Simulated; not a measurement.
# Au4Ag2: results and run times by method

Au4Ag2 has 6 atoms, and is taken here with a charge of +1 and with spin multiplicity 2. A run at the RPA@PBE/def2-TZVP level (240 basis functions) took 30 s, on 4 threads of an Arm Neoverse V2, building on an earlier run.

Neighbour distances: Au–Au 2.64 to 2.77 Å, Au–Ag 2.71 to 2.82 Å. Single points, run with an electronic-structure code. Settings: def2-TZVP (240 functions); unrestricted; no search from other starts; core potential; started from an earlier run. Hardware for each run: 4 threads of an Arm Neoverse V2.

| Method | Energy (hartree) | Correlation energy (hartree) | Wall time | Notes |
| --- | --- | --- | --- | --- |
| BLYP-D4 | −836.76233 | – | 12 s |  |
| PBE-D4 | −837.07136 | – | 9.5 s | also forces |
| r²SCAN-D4 | −837.20185 | – | 21 s |  |
| PBE0-D4 | −836.83598 | – | 18 s |  |
| r²SCANh-D4 | −837.06662 | – | 30 s |  |
| MP2 | −834.02487 | −2.69852 | 20 s | no frozen orbitals |
| RPA@PBE | −834.58369 | −3.40680 | 30 s | no frozen orbitals |

No ratio to PBE-D4 is drawn for the higher levels, since the runs differ in settings.

The RPA@PBE run was launched with `dft run in.yaml --threads 4 --pin off --events-out ev --progress --plain --max-ram 4787MiB`.

Each time is the wall time of a single run on a shared host, where other jobs can slow it. The program was a development build of December 2026, and later builds may differ in speed. Results belong to these settings; their convergence is not shown here.
